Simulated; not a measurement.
# What HF and r²SCAN cost for C2HOSe

C2HOSe (SMILES O=C[C]=[Se]) has 5 atoms, and is taken here as neutral and with spin multiplicity 2. A run at the r²SCAN-D4/def2-SVP level (79 basis functions) took 4.5 s, on 1 thread of an Arm Neoverse V1. Every run below took under ten seconds.

Neighbour distances: C–Se 1.68 Å, C–O 1.21 Å, C–C 1.37 Å, C–H 1.13 Å. Single points, run with an electronic-structure code. Settings: unrestricted. Each one ran with 1 thread of an Arm Neoverse V1.

| Method | Basis | Energy (hartree) | Wall time | Notes |
| --- | --- | --- | --- | --- |
| r²SCAN-D4 | def2-SVP (79 functions) | −2552.99909 | 4.5 s | no search from other starts |
| HF | STO-3G (34 functions) | −2522.67775 | 1.7 s |  |

No ratio is drawn from the two times, since the runs differ in settings. ⟨S²⟩ of the unrestricted determinant reaches 1.48, against 0.75 for a pure spin state.

The r²SCAN-D4/def2-SVP run was launched with `dft run input.yaml --threads 1 --pin off --max-ram 2610MiB --events-out events.jsonl --progress --plain --runs-dir runs`.

Each time is the wall time of a single run on a shared host, where other jobs can slow it. The program was a development build of December 2026, and later builds may differ in speed. Unless noted, its times include a search for a lower state from other starts. Results belong to these settings; their convergence is not shown here.
